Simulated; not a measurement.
# What PBE and CCSD(T) cost for CH2OSSe

CH2OSSe (SMILES O=C=S.[SeH2]) has 6 atoms, and is taken here as neutral and with spin multiplicity 1. A run at the CCSD(T)/def2-TZVPPD level (219 basis functions) needed 2.6 min, on 4 threads of an Arm Neoverse N1. Every run below took under five minutes.

Neighbour distances: C–S 1.56 Å, C–O 1.15 Å, Se–H 1.47 Å. No bond of normal length joins H2Se and COS, which come within 3.79 Å. Single points, computed with an electronic-structure code. Each one ran with 4 threads of an Arm Neoverse N1.

| Method | Basis | Energy (hartree) | Correlation energy (hartree) | Wall time | Notes |
| --- | --- | --- | --- | --- | --- |
| PBE-D4 | def2-TZVPPD (219 functions) | −2913.70770 | – | 2.8 s |  |
| revPBE-D4 | def2-TZVPPD (219 functions) | −2914.07144 | – | 2.8 s |  |
| B97M-V | def2-TZVPPD (219 functions) | −2913.79618 | – | 11 s |  |
| r²SCAN-D4 | def2-TZVPPD (219 functions) | −2914.26076 | – | 6.0 s |  |
| HF | STO-3G (39 functions) | −2879.09402 | – | 0.20 s |  |
| B3LYP-D4 | def2-TZVPPD (219 functions) | −2914.41738 | – | 4.5 s |  |
| HSE06-D4 | def2-TZVPPD (219 functions) | −2913.79630 | – | 4.2 s |  |
| ωB97M-V | def2-TZVPPD (219 functions) | −2914.16142 | – | 13 s |  |
| B2PLYP | def2-TZVPPD (219 functions) | −2913.77419 | – | 7.5 s | 16 frozen orbitals |
| MP2 | def2-QZVPPD (372 functions) | −2912.58799 | −1.18081 | 20 s | 16 frozen orbitals |
| CCSD(T) | def2-TZVPPD (219 functions) | −2912.24072 | −0.89594 | 2.6 min | 16 frozen orbitals |

At the same numerical settings on the same kind of machine, ωB97M-V/def2-TZVPPD took about 4.6 times as long as PBE-D4/def2-TZVPPD, B2PLYP/def2-TZVPPD about 2.7 times and CCSD(T)/def2-TZVPPD about 56 times. No ratio to PBE-D4/def2-TZVPPD is drawn for MP2/def2-QZVPPD, since the runs differ in settings.

The CCSD(T)/def2-TZVPPD run was launched with `dft run in.yaml --threads 4 --pin off --events-out ev --progress --plain --max-ram 9574MiB`.

Each time is the wall time of a single run on a host shared with other jobs, which makes it rough. The program was a development build of December 2026, and later builds may differ in speed. Unless noted, its times include a search for a lower state from other starts. The results hold for the settings shown, and need not be converged.
